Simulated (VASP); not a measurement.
# How long does PBE0 take for GeSi10N16?

The system is a supercell of composition GeSi10N16 with a charge of −4 per cell. A run at the PBE0 level (27 atoms, 1×1×1 k mesh) took 3.0 min in VASP, with 1 MPI rank on an Intel Xeon (Emerald Rapids). Every run below took under five minutes.

Cell: 27 atoms, edges of 7.663, 7.663 and 5.852 Å, angles of 90°, 90° and 120°, 11.02 Å³ per atom. Single points with forces and stress, run with VASP 6.6.1. Settings: plane waves to 520 eV with PAW (Ge_d, N, Si); a 1×1×1 k mesh; no spin polarisation.

| Method | Largest force (eV/Å) | Wall time | Hardware | Notes |
| --- | --- | --- | --- | --- |
| PBE | 0.075 | 59 s | 1 MPI rank, Intel Xeon Platinum 8481C (Sapphire Rapids) |  |
| PBE0 | 0.646 | 3.0 min | 1 MPI rank, Intel Xeon (Emerald Rapids) | PRECFOCK = Fast |

No ratio is drawn from the two times, since the runs differ in hardware. The time of PBE0 includes a first step with PBE, which took 64 s.

Each step of the PBE0 run was launched with `mpirun -np 1 vasp_gam > vasp.out`.

Each time is the wall time of a single run on a shared host, where other jobs can slow it. The 1×1×1 mesh is coarse, and a denser one would cost more. Results belong to these settings; their convergence is not shown here.
